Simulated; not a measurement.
# Timings for C2H3NSn: r²SCAN, CCSD(T) and more

C2H3NSn (SMILES C=C=[N+]=[SnH-]) has 7 atoms, and is taken here as neutral and with spin multiplicity 1. A run at the CCSD(T)/def2-TZVP level (161 basis functions) took 54 s, on 2 threads of an Arm Neoverse V1. Every run below took under a minute.

Neighbour distances include: Sn–N 2.06 Å, C–N 1.20 Å, C–C 1.33 Å, Sn–H 1.78 Å. Single points, computed with an electronic-structure code. Settings: core potential. Each one ran with 2 threads of an Arm Neoverse V1.
- PBE0 (def2-TZVPD, 194 functions; also forces): 5.1 s; energy −346.91727 hartree, HOMO–LUMO gap 3.34 eV, dipole 1.43 D
- CCSD(T) (def2-TZVP, 161 functions; 7 frozen orbitals): 54 s; energy −346.13669 hartree, correlation energy −0.85276 hartree

No cost ratio is given, since the runs differ in settings.

Another geometry was used too. Neighbour distances include: Sn–N 2.01 Å, C–N 1.20 Å, C–C 1.30 Å, Sn–H 1.83 Å. Single point, computed with an electronic-structure code. Settings: def2-SVP (83 functions); no search from other starts; core potential. r²SCAN-D4 took 1.4 s on 2 threads of an Arm Neoverse V1. Result: energy −346.91541 hartree.

The CCSD(T)/def2-TZVP run was launched with `dft run input.yaml --threads 2 --pin off --max-ram 4350MiB --events-out events.jsonl --progress --plain --runs-dir runs`.

Times are wall-clock times, each measured once on a shared host, where other jobs can slow it. The times of the program are those of a development build of December 2026. Unless noted, its times include a search for a lower state from other starts. The results hold for the settings shown, and need not be converged.
